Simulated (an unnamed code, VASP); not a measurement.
The cost of calculations on Na2PbI4

The system is a crystal of composition Na2PbI4. A relaxation of cell and atoms at the r²SCAN+rVV10 level (7 atoms, 4×4×4 k mesh) needed 2.9 min in the unnamed code, on 4 threads of an Arm Neoverse V1.

Starting cell: 7 atoms, space group P-42m, edges of 6.829, 6.829 and 7.077 Å, angles of 90°, 47.15 Å³ per atom. Relaxation of cell and atoms, computed with the unnamed code. Further output: fields on a grid. Settings: plane waves to 500 eV with PAW; a 4×4×4 k mesh; no spin polarisation. r²SCAN+rVV10 took 2.9 min on 4 threads of an Arm Neoverse V1. Result: relaxed volume 46.00 Å³/atom, gap 2.85 eV.

The cell is the same as at the start above. Single point with forces and stress, computed with VASP 6.6.1. Settings: plane waves to 500 eV with PAW (I, Na_pv, Pb_d); a 4×4×4 k mesh; no spin polarisation; PBEsol. Result: gap 2.68 eV, pressure 0.0 GPa.

The r²SCAN+rVV10 run was launched with:
    dft run input.yaml --threads 4 --pin off --max-ram 4608MiB --backend cpu --events-out ev --progress --plain --runs-dir out

Times are wall-clock times, each measured once on a shared host, where other jobs can slow it. The times of the unnamed code are those of a development build of December 2026. Gaps are read on the k mesh, which can miss the band edges. Results belong to these settings; their convergence is not shown here.
